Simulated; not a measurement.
# NHO: results and run times by method

NHO has 3 atoms, and is taken here with a charge of +1 and with spin multiplicity 4, which need not be its ground state. A run at the CCSDT(Q)/cc-pVTZ level (74 basis functions) needed 9.0 s, on one NVIDIA H100 GPU and 2 threads of an AMD EPYC 7R13 (Zen 3). Every run below took under five minutes.

Neighbour distances: N–O 1.31 Å, O–H 0.97 Å. Single points, run with an electronic-structure code. Settings: unrestricted.

| Method | Basis | Energy (hartree) | Correlation energy (hartree) | Wall time | Hardware | Notes |
| --- | --- | --- | --- | --- | --- | --- |
| LDA | cc-pVTZ (74 functions) | −128.96095 | – | 0.70 s | 1 thread, AMD EPYC 7R13 (Zen 3) |  |
| PBE | cc-pVTZ (74 functions) | −129.82043 | – | 1.6 s | 1 thread, AMD EPYC 7R13 (Zen 3) |  |
| r²SCAN | cc-pVTZ (74 functions) | −129.90180 | – | 3.4 s | 1 thread, AMD EPYC 7R13 (Zen 3) |  |
| HF | cc-pVTZ (74 functions) | −129.38453 | – | 0.89 s | 1 thread, AMD EPYC 7R13 (Zen 3) |  |
| B3LYP | cc-pVTZ (74 functions) | −129.95288 | – | 1.6 s | 1 thread, AMD EPYC 7R13 (Zen 3) |  |
| PBE0 | cc-pVTZ (74 functions) | −129.81799 | – | 1.6 s | 1 thread, AMD EPYC 7R13 (Zen 3) |  |
| ωB97M-V | cc-pVTZ (74 functions) | −129.91384 | – | 5.5 s | 1 thread, AMD EPYC 7R13 (Zen 3) |  |
| B2PLYP | cc-pVTZ (74 functions) | −129.85606 | – | 3.8 s | 1 thread, AMD EPYC 7R13 (Zen 3) | 2 frozen orbitals |
| RPA@PBE | cc-pVTZ (74 functions) | −129.90916 | −0.57449 | 2.9 s | 1 thread, AMD EPYC 7R13 (Zen 3) | 2 frozen orbitals |
| CCSD(T) | cc-pVTZ (74 functions) | −129.73157 | −0.36119 | 11 s | 1 thread, AMD EPYC 7R13 (Zen 3) | 2 frozen orbitals |
| CCSD(T) | def2-QZVPP (144 functions) | −129.76553 | −0.38371 | 50 s | 4 threads, Arm Neoverse V1 | 2 frozen orbitals |
| CCSDT(Q) | cc-pVTZ (74 functions) | −129.73322 | −0.36284 | 9.0 s | 1 × NVIDIA H100 + 2 threads, AMD EPYC 7R13 (Zen 3) | 2 frozen orbitals |
| CCSDTQ | cc-pVDZ (33 functions) | −129.62118 | −0.28936 | 61 s | 1 × NVIDIA H100 + 2 threads, AMD EPYC 7R13 (Zen 3) | 2 frozen orbitals |

No ratio to PBE/cc-pVTZ is drawn for the higher levels, because of different hardware or settings or searches for a lower state. Some correlated runs don't start from the lowest Hartree–Fock determinant. CCSDT(Q)/cc-pVTZ lies 1.65 millihartree below CCSD(T)/cc-pVTZ.

The CCSDT(Q)/cc-pVTZ run was launched with `dft run in.yaml --threads 2 --pin off --events-out ev --progress --plain --max-ram 16896MiB --backend cuda --devices 0, --max-vram 18GiB`.

Each time is the wall time of a single run on a host shared with other jobs, which makes it rough. Other jobs may have used the GPU too. The program was a development build of December 2026, and later builds may differ in speed. Unless noted, its times include a search for a lower state from other starts. Results belong to these settings; their convergence is not shown here.
